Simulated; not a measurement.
SiH3SO at 6 levels of theory: results, times and hardware

SiH3SO has 6 atoms, and is taken here with a charge of +1 and with spin multiplicity 1. A run at the CCSD(T)/def2-TZVPP level (157 basis functions) finished in 17 s, on 2 threads of an Arm Neoverse V1. Every run below took under a minute.

Neighbour distances include: Si–S 2.09 Å, S–O 1.82 Å, Si–O 1.79 Å, Si–H 1.47 Å. The geometry need not be a minimum. Single points, computed with an electronic-structure code. Settings: def2-TZVPP (157 functions). Each one ran with 2 threads of an Arm Neoverse V1.

Method     Energy (hartree)  Correlation energy (hartree)  HOMO–LUMO gap (eV)  Wall time  Notes
PBE-D4     −764.05891        –                             –                   1.4 s
r²SCAN-D4  −764.36122        –                             –                   3.1 s
B3LYP-D4   −764.49746        –                             –                   1.9 s
PBE0-D4    −764.11356        –                             5.06                1.9 s
ωB97M-V    −764.38903        –                             –                   6.5 s
CCSD(T)    −763.40689        −0.57036                      –                   17 s       11 frozen orbitals

On like hardware and at like settings, r²SCAN-D4 took about 2.1 times as long as PBE-D4, ωB97M-V about 4.5 times and CCSD(T) about 11 times.

The CCSD(T) run was launched with:
    dft run in.yaml --threads 2 --pin off --events-out ev --progress --plain --max-ram 4352MiB

Each time is the wall time of a single run on a shared host, where other jobs can slow it. The times of the program are those of a development build of December 2026. Unless noted, its times include a search for a lower state from other starts. Results belong to these settings; their convergence is not shown here.
